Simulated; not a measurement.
# Timings for C5H2BrN3: r²SCAN, CCSD(T) and more

C5H2BrN3 (SMILES N#Cc1cnc(Br)cn1) has 11 atoms, and is taken here as neutral and with spin multiplicity 1. A run at the CCSD(T)/def2-SVP level (154 basis functions) finished in 35 s, on 2 threads of an Intel Xeon 6975P-C (Granite Rapids). Every run below took under a minute.

Neighbour distances: C–Br 1.89 Å, C–N 1.16 to 1.34 Å, C–C 1.41 to 1.44 Å, C–H 1.10 Å. Single points, run with an electronic-structure code. Each one ran with 2 threads of an Intel Xeon 6975P-C (Granite Rapids).

| Method | Basis | Energy (hartree) | Correlation energy (hartree) | Wall time | Notes |
| --- | --- | --- | --- | --- | --- |
| MP2 | def2-TZVPP (324 functions) | −2927.97454 | −1.61519 | 15 s | 17 frozen orbitals |
| CCSD(T) | def2-SVP (154 functions) | −2927.05104 | −1.40994 | 35 s | 17 frozen orbitals |

No cost ratio is given, since the runs differ in settings.

Another geometry was used too. Neighbour distances: C–Br 1.89 Å, C–N 1.14 to 1.34 Å, C–C 1.40 to 1.42 Å, C–H 1.08 Å. Single point, run with an electronic-structure code. Settings: def2-SVP (154 functions); no search from other starts. r²SCAN-D4 took 1.7 s on 2 threads of an Intel Xeon 6975P-C (Granite Rapids). Result: energy −2929.32785 hartree, HOMO–LUMO gap 3.67 eV.

The CCSD(T)/def2-SVP run was launched with `dft run input.yaml --threads 2 --pin off --max-ram 5220MiB --events-out events.jsonl --progress --plain --runs-dir runs`.

Each time is the wall time of a single run on a host shared with other jobs, which makes it rough. The program was a development build of December 2026, and later builds may differ in speed. Unless noted, its times include a search for a lower state from other starts. The results hold for the settings shown, and need not be converged.
